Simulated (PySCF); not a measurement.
# C3H3F2O4: results and run times by method

C3H3F2O4 (SMILES O=C([O-])OCOC(F)F) has 12 atoms, and is taken here with a charge of −1 and with spin multiplicity 1. An NMR calculation at the PBE0/pcSseg-1 level (168 basis functions) took 35 s in PySCF, on 1 thread of an Arm Neoverse N1. Every run below took under five minutes.

Neighbour distances: C–F 1.34 to 1.41 Å, C–O 1.19 to 1.55 Å, C–H 1.07 to 1.15 Å. TDDFT calculation with polarisability, run with PySCF 2.14.0 (with in-house routines). Settings: def2-SVPD (222 functions); density fitting. ωB97X-D (5 singlets and 2 triplets) took 76 s on 1 thread of an Arm Neoverse N1. Result: lowest singlet excitation 6.89 eV, HOMO–LUMO gap 10.81 eV.

The geometry is the same as above. NMR calculation with field gradients, run with PySCF 2.14.0 (with in-house routines). Settings: pcSseg-1 (168 functions); density fitting. PBE0 took 35 s on 1 thread of an Arm Neoverse N1. Result: mean C shielding 63.3 ppm, mean H shielding 24.51 ppm, HOMO–LUMO gap 8.40 eV.

Times are wall-clock times, each measured once on a host shared with other jobs, which makes it rough. Results belong to these settings; their convergence is not shown here.
